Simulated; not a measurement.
# B4P4H14: results and run times by method

B4P4H14 has 22 atoms, and is taken here with a charge of +1 and with spin multiplicity 2. A run at the B3LYP-D4/def2-TZVP level (356 basis functions) needed 59 s, on 4 threads of an Arm Neoverse V2, building on an earlier run.

Neighbour distances: B–P 1.96 to 1.97 Å, P–H 1.43 Å, B–H 1.22 Å. Single points, run with an electronic-structure code. Settings: def2-TZVP (356 functions); unrestricted; no search from other starts. Each one ran with 4 threads of an Arm Neoverse V2.

| Method | Energy (hartree) | Wall time | Notes |
| --- | --- | --- | --- |
| PBE-D4 | −1472.26973 | 31 s | started from an earlier run |
| B3LYP-D4 | −1473.19202 | 59 s | started from an earlier run |
| PBE0-D4 | −1472.41875 | 3.0 min |  |

No ratio to PBE-D4 is drawn for B3LYP-D4 or PBE0-D4, because of different settings or a start from an earlier run.

The B3LYP-D4 run was launched with `dft run in.yaml --threads 4 --pin off --events-out ev --progress --plain --max-ram 4787MiB`.

Each time is the wall time of a single run on a host shared with other jobs, which makes it rough. The program was a development build of December 2026, and later builds may differ in speed. Results belong to these settings; their convergence is not shown here.
